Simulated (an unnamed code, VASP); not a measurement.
# Timings for TiZn2Se4: r²SCAN

The system is a crystal of composition TiZn2Se4. A relaxation of cell and atoms at the r²SCAN+rVV10 level (7 atoms, 6×6×6 k mesh) took 83 min in VASP, with 1 MPI rank on an Intel Xeon (Emerald Rapids).

Starting cell: 7 atoms, space group I422, edges of 5.635 Å, angles of 107.3°, 107.3° and 113.9°, 19.58 Å³ per atom. Relaxation of cell and atoms, computed with VASP 6.6.1. Settings: plane waves to 550 eV with PAW (Se, Ti_sv, Zn); a 6×6×6 k mesh; no spin polarisation. r²SCAN+rVV10 took 83 min with 1 MPI rank on an Intel Xeon (Emerald Rapids). Result: relaxed volume 20.18 Å³/atom, no gap.

The time of r²SCAN+rVV10 includes a first relaxation with PBE, which took 23 min.

Starting cell: 7 atoms, space group I422, edges of 6.025 Å, angles of 104°, 104° and 121.1°, 23.30 Å³ per atom. Relaxation of cell and atoms, computed with the unnamed code. Settings: plane waves to 420 eV with PAW; a 4×4×4 k mesh; no spin polarisation; PBEsol. Result: relaxed volume 19.58 Å³/atom, no gap.

Each step of the r²SCAN+rVV10 run was launched with `mpirun -np 1 vasp_std > vasp.out`.

Times are wall-clock times, each measured once on a host shared with other jobs, which makes it rough. Results belong to these settings; their convergence is not shown here.
